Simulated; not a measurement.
# What r²SCAN and CCSD(T) cost for CuAlSO

CuAlSO has 4 atoms, and is taken here as neutral and with spin multiplicity 1. A run at the CCSD(T)/def2-TZVP level (150 basis functions) took 93 s, on 1 thread of an Arm Neoverse V1. Every run below took under five minutes.

Neighbour distances: Cu–S 2.13 Å, Cu–Al 2.77 Å, Al–S 2.14 Å, Al–O 1.61 Å. Single points, run with an electronic-structure code. Hardware for each run: 1 thread of an Arm Neoverse V1.

| Method | Basis | Energy (hartree) | Correlation energy (hartree) | HOMO–LUMO gap (eV) | Dipole (D) | Wall time | Notes |
| --- | --- | --- | --- | --- | --- | --- | --- |
| PBE0 | def2-TZVPD (177 functions) | −2355.91087 | – | 3.50 | 6.85 | 12 s | also forces |
| CCSD(T) | def2-TZVP (150 functions) | −2354.46418 | −1.11517 | – | – | 93 s | 16 frozen orbitals |

No cost ratio is given, since the runs differ in settings.

Another geometry was used too. Neighbour distances: Cu–S 2.15 Å, Cu–Al 2.50 Å, Al–S 2.17 Å, Al–O 1.57 Å. Single point, computed with an electronic-structure code. Settings: def2-SVP (81 functions); no search from other starts. r²SCAN-D4 took 3.3 s on 1 thread of an Arm Neoverse V1. Result: energy −2355.82261 hartree.

The CCSD(T)/def2-TZVP run was launched with `dft run input.yaml --threads 1 --pin off --max-ram 2610MiB --events-out events.jsonl --progress --plain --runs-dir runs`.

Times are wall-clock times, each measured once on a shared host, where other jobs can slow it. The times of the program are those of a development build of December 2026. Unless noted, its times include a search for a lower state from other starts. The results hold for the settings shown, and need not be converged.
